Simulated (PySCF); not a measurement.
# C5H8F3PS at 2 levels of theory: results, times and hardware

C5H8F3PS (SMILES CSCP(C)C(F)=C(F)F) has 18 atoms, and is taken here as neutral and with spin multiplicity 1. An NMR calculation at the PBE0/pcSseg-1 level (224 basis functions) finished in 77 s in PySCF, on 1 thread of an Arm Neoverse N1.

Neighbour distances include: C–S 1.80 to 1.81 Å, C–P 1.84 to 1.86 Å, C–F 1.31 to 1.34 Å, C–C 1.33 Å. NMR calculations, run with PySCF 2.14.0 (with in-house routines). Settings: pcSseg-1 (224 functions); density fitting. Each one ran with 1 thread of an Arm Neoverse N1.
- KT2: 93 s; mean C shielding 113.3 ppm, mean H shielding 29.21 ppm, HOMO–LUMO gap 4.30 eV
- PBE0 (continuum solvent, dimethylsulfoxide): 77 s; mean C shielding 113.1 ppm, mean H shielding 29.19 ppm, HOMO–LUMO gap 6.48 eV

No cost ratio is given, since the runs differ in settings.

Each time is the wall time of a single run on a shared host, where other jobs can slow it. The results hold for the settings shown, and need not be converged.
